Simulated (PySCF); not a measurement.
How long does PBE0 take for C5H10O2SSi?

C5H10O2SSi (SMILES O=C1OCCC(S)C[SiH2]1) has 19 atoms, and is taken here as neutral and with spin multiplicity 1. A run at the PBE0/def2-SVP level (184 basis functions) needed 14 s in PySCF, on 1 thread of an AMD EPYC 7B13 (Zen 3). Every run below took under a minute.

Neighbour distances include: C–S 1.84 Å, Si–C 1.91 to 1.93 Å, C–O 1.21 to 1.41 Å, C–C 1.52 to 1.54 Å. Single point, computed with PySCF 2.14.0 (with in-house routines). Settings: def2-SVP (184 functions); density fitting; continuum solvent, acetonitrile. PBE0 took 14 s on 1 thread of an AMD EPYC 7B13 (Zen 3). Result: energy −1033.57218 hartree, HOMO–LUMO gap 6.20 eV, dipole 3.65 D.

The geometry is the same as above. NMR calculation with field gradients, run with PySCF 2.14.0 (with in-house routines). Settings: pcSseg-1 (217 functions); density fitting; continuum solvent, acetonitrile. KT2 took 32 s on 1 thread of an AMD EPYC 7B13 (Zen 3). Result: mean C shielding 109.3 ppm, mean H shielding 28.39 ppm, HOMO–LUMO gap 4.05 eV.

Times are wall-clock times, each measured once on a shared host, where other jobs can slow it. Results belong to these settings; their convergence is not shown here.
